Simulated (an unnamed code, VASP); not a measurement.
# The cost of calculations on Rb2PtS3

The system is a crystal of composition Rb2PtS3. A relaxation of cell and atoms at the r²SCAN+rVV10 level (6 atoms, 8×8×8 k mesh) needed 6.2 min in the unnamed code, on 2 threads of an AMD EPYC 7R13 (Zen 3).

Starting cell: 6 atoms, space group Imm2, edges of 8.652 Å, angles of 151°, 46° and 145.1°, 29.81 Å³ per atom. Relaxation of cell and atoms, run with the unnamed code. Settings: plane waves to 500 eV with PAW; an 8×8×8 k mesh; no spin polarisation. r²SCAN+rVV10 took 6.2 min on 2 threads of an AMD EPYC 7R13 (Zen 3). Result: relaxed volume 29.79 Å³/atom, no gap.

The cell is the same as at the start above. Single point with forces and stress, run with VASP 6.6.1. Settings: plane waves to 500 eV with PAW (Pt, Rb_sv, S); a 6×6×6 k mesh; no spin polarisation; PBEsol. Result: no gap, pressure 0.0 GPa, largest force 0.026 eV/Å.

The r²SCAN+rVV10 run was launched with `dft run input.yaml --threads 2 --pin off --max-ram 29491MiB --backend cpu --events-out ev --progress --plain --runs-dir out`.

Times are wall-clock times, each measured once on a host shared with other jobs, which makes it rough. The times of the unnamed code are those of a development build of December 2026. The results hold for the settings shown, and need not be converged.
